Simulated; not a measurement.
# Cd4H14Se4 at 2 levels of theory: results, times and hardware

Cd4H14Se4 has 22 atoms, and is taken here with a charge of +1 and with spin multiplicity 2. A run at the PBE0-D4/def2-TZVP level (436 basis functions) took 10 s, on one NVIDIA H100 GPU and 2 threads of an AMD EPYC 7R13 (Zen 3). Every run below took under a minute.

Neighbour distances include: Cd–Cd 3.10 to 3.25 Å, Cd–Se 2.60 to 3.21 Å, Cd–H 1.68 to 2.00 Å, Se–H 1.48 to 1.50 Å. No bond of normal length joins Cd4H12Se4 and H2, which come within 2.40 Å. Single points, computed with an electronic-structure code. Settings: def2-TZVP (436 functions); unrestricted; no search from other starts; density fitting; core potential. Each run used one NVIDIA H100 GPU and 2 threads of an AMD EPYC 7R13 (Zen 3).

| Method | Energy (hartree) | Wall time | Notes |
| --- | --- | --- | --- |
| PBE-D4 | −10283.94942 | 9.5 s | started from an earlier run |
| PBE0-D4 | −10284.21207 | 10 s |  |

No ratio is drawn from the two times, since the runs differ in settings.

The PBE0-D4 run was launched with `dft run in.yaml --threads 2 --pin off --events-out ev --progress --plain --max-ram 32768MiB --backend cuda --devices 0, --max-vram 18GiB`.

Each time is the wall time of a single run on a shared host, where other jobs can slow it. Other jobs may have used the GPU too. The times of the program are those of a development build of December 2026. Results belong to these settings; their convergence is not shown here.
